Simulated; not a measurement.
# Timings for C2H5BrLiSi: HF and r²SCAN

C2H5BrLiSi (SMILES [CH]1[CH3]->[LiH]2<-[Br][Si]12) has 10 atoms, and is taken here as neutral and with spin multiplicity 2. A run at the r²SCAN-D4/def2-SVP level (112 basis functions) took 11 s, on 2 threads of an Intel Xeon at 2.5 GHz (Skylake/Cascade Lake). Every run below took under a minute.

Neighbour distances include: Si–Br 2.29 Å, Li–Br 2.74 Å, Si–C 1.83 Å, Li–Si 2.51 Å. Single points, computed with an electronic-structure code. Settings: unrestricted. Each one ran with 2 threads of an Intel Xeon at 2.5 GHz (Skylake/Cascade Lake).
- r²SCAN-D4 (def2-SVP, 112 functions; no search from other starts): 11 s; energy −2949.74093 hartree
- HF (STO-3G, 47 functions): 2.6 s; energy −2915.28445 hartree

No cost ratio is given, since the runs differ in settings. ⟨S²⟩ of the unrestricted determinant reaches 1.03, against 0.75 for a pure spin state.

The r²SCAN-D4/def2-SVP run was launched with `dft run input.yaml --threads 2 --pin off --max-ram 4350MiB --events-out events.jsonl --progress --plain --runs-dir runs`.

Each time is the wall time of a single run on a host shared with other jobs, which makes it rough. The program was a development build of December 2026, and later builds may differ in speed. Unless noted, its times include a search for a lower state from other starts. The results hold for the settings shown, and need not be converged.
